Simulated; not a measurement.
# How long does CCSDT(Q) take for GaP2H?

GaP2H has 4 atoms, and is taken here as neutral and with spin multiplicity 3, which need not be its ground state. A run at the CCSDT(Q)/cc-pVDZ level (68 basis functions) took 4.0 min, on 1 thread of an Arm Neoverse V1. Every run below took under five minutes.

Neighbour distances: Ga–P 2.18 to 2.22 Å, P–H 1.43 Å. Single points, run with an electronic-structure code. Each one ran with 1 thread of an Arm Neoverse V1.

| Method | Basis | Energy (hartree) | Correlation energy (hartree) | Dipole (D) | Wall time | Notes |
| --- | --- | --- | --- | --- | --- | --- |
| LDA | cc-pVDZ (68 functions) | −2602.51659 | – | – | 3.9 s | unrestricted |
| PBE | cc-pVDZ (68 functions) | −2607.47134 | – | – | 7.5 s | unrestricted |
| r²SCAN | cc-pVDZ (68 functions) | −2608.01148 | – | 0.54 | 16 s | unrestricted; also forces |
| HF | cc-pVDZ (68 functions) | −2605.24457 | – | – | 11 s | unrestricted |
| B3LYP | cc-pVDZ (68 functions) | −2608.15762 | – | – | 9.0 s | unrestricted |
| BHLYP | cc-pVDZ (68 functions) | −2608.04100 | – | – | 9.0 s | unrestricted |
| ωB97M-V | cc-pVDZ (68 functions) | −2607.91851 | – | 1.34 | 38 s | unrestricted; also forces |
| B2PLYP | cc-pVDZ (68 functions) | −2607.38784 | – | – | 15 s | 24 frozen orbitals; unrestricted |
| MP2 | cc-pVDZ (68 functions) | −2605.47936 | −0.23479 | – | 17 s | 24 frozen orbitals; unrestricted |
| RPA@PBE | cc-pVDZ (68 functions) | −2605.66426 | −0.47290 | – | 13 s | 24 frozen orbitals; unrestricted |
| MRCISD+Q(8,6) | STO-3G (37 functions) | −2575.52061 | – | – | 13 s | frozen core; restricted open-shell |
| CCSD(T) | cc-pVDZ (68 functions) | −2605.54055 | −0.29598 | – | 74 s | 24 frozen orbitals; unrestricted |
| CCSDT(Q) | cc-pVDZ (68 functions) | −2605.54444 | −0.29987 | – | 4.0 min | 24 frozen orbitals; unrestricted |

No ratio to PBE/cc-pVDZ is drawn for the higher levels, because of different settings or searches for a lower state. ⟨S²⟩ of the unrestricted determinant reaches 2.30, against 2.00 for a pure spin state. CCSDT(Q)/cc-pVDZ lies 3.89 millihartree below CCSD(T)/cc-pVDZ. The T1 diagnostic reaches 0.049, so coupled cluster is less dependable here than usual.

The CCSDT(Q)/cc-pVDZ run was launched with `dft run in.yaml --threads 1 --pin off --events-out ev --progress --plain --max-ram 2393MiB`.

Times are wall-clock times, each measured once on a shared host, where other jobs can slow it. The times of the program are those of a development build of December 2026. Unless noted, its times include a search for a lower state from other starts. The results hold for the settings shown, and need not be converged.
